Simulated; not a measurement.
# The cost of calculations on C5HF3N2S

C5HF3N2S (SMILES N#Cc1cnc(C(F)(F)F)s1) has 12 atoms, and is taken here as neutral and with spin multiplicity 1. A run at the CCSD(T)/def2-SVP level (163 basis functions) took 3.0 min, on 2 threads of an Arm Neoverse V1. Every run below took under five minutes.

Neighbour distances include: C–S 1.74 Å, C–F 1.33 to 1.34 Å, C–N 1.17 to 1.35 Å, C–C 1.39 to 1.51 Å. Single points, run with an electronic-structure code. Each one ran with 2 threads of an Arm Neoverse V1.
- MP2 (def2-TZVPP, 366 functions; 15 frozen orbitals): 32 s; energy −996.95790 hartree, correlation energy −2.06298 hartree
- CCSD(T) (def2-SVP, 163 functions; 15 frozen orbitals): 3.0 min; energy −995.75478 hartree, correlation energy −1.71654 hartree

No cost ratio is given, since the runs differ in settings.

Another geometry was used too. Neighbour distances include: C–S 1.73 to 1.74 Å, C–F 1.33 to 1.34 Å, C–N 1.15 to 1.34 Å, C–C 1.38 to 1.50 Å. Single point, computed with an electronic-structure code. Settings: def2-SVP (163 functions); no search from other starts. r²SCAN-D4 took 5.1 s on 2 threads of an Arm Neoverse V1. Result: energy −997.44463 hartree, HOMO–LUMO gap 4.05 eV.

The CCSD(T)/def2-SVP run was launched with `dft run input.yaml --threads 2 --pin off --max-ram 5220MiB --events-out events.jsonl --progress --plain --runs-dir runs`.

Each time is the wall time of a single run on a shared host, where other jobs can slow it. The times of the program are those of a development build of December 2026. Unless noted, its times include a search for a lower state from other starts. Results belong to these settings; their convergence is not shown here.
